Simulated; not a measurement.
# What PBE and HSE06 cost for Cs3GaO3

The system is a crystal of composition Cs3GaO3. A run at the HSE06 level (14 atoms, 2×2×2 k mesh) finished in 2.7 min, on one NVIDIA H100 GPU and 2 threads of an AMD EPYC 7R13 (Zen 3). Every run below took under five minutes.

Cell: 14 atoms, space group C2/m, edges of 7.182, 7.182 and 7.284 Å, angles of 98.4°, 98.4° and 115.3°, 23.35 Å³ per atom. Single points with forces, stress and bands on a path, run with an electronic-structure code. Settings: no spin polarisation. Each run used one NVIDIA H100 GPU and 2 threads of an AMD EPYC 7R13 (Zen 3).

| Method | Basis | k mesh | Gap (eV) | Pressure (GPa) | Largest force (eV/Å) | Wall time |
| --- | --- | --- | --- | --- | --- | --- |
| PBE | PAW, 420 eV | 4×4×4 | 2.88 | 2.0 | 0.469 | 36 s |
| r²SCAN | PAW, 500 eV | 4×4×4 | 3.45 | 0.0 | 0.005 | 25 s |
| HSE06 | PAW, 420 eV | 2×2×2 | 4.27 | 0.2 | 0.066 | 2.7 min |
| PBE0 | PAW, 420 eV | 2×2×2 | 4.99 | 0.1 | 0.068 | 2.4 min |

No ratio to PBE is drawn for r²SCAN, HSE06 or PBE0, since the runs differ in settings. A busy host probably lengthened the run of r²SCAN.

Starting cell: 14 atoms, space group C2/m, edges of 7.290, 7.290 and 7.421 Å, angles of 98.4°, 98.4° and 115.7°, 24.40 Å³ per atom. Relaxation of cell and atoms, run with an electronic-structure code. Further output: fields on a grid. Settings: plane waves to 500 eV with PAW; a 4×4×4 k mesh; no spin polarisation. r²SCAN took 95 s on one NVIDIA H100 GPU and 2 threads of an AMD EPYC 7R13 (Zen 3). Result: relaxed volume 23.35 Å³/atom, gap 3.45 eV.

Each time is the wall time of a single run on a shared host, where other jobs can slow it. Other jobs may have used the GPU too. The program was a development build of December 2026, and later builds may differ in speed. Gaps are read on the k mesh, which can miss the band edges. The results hold for the settings shown, and need not be converged.
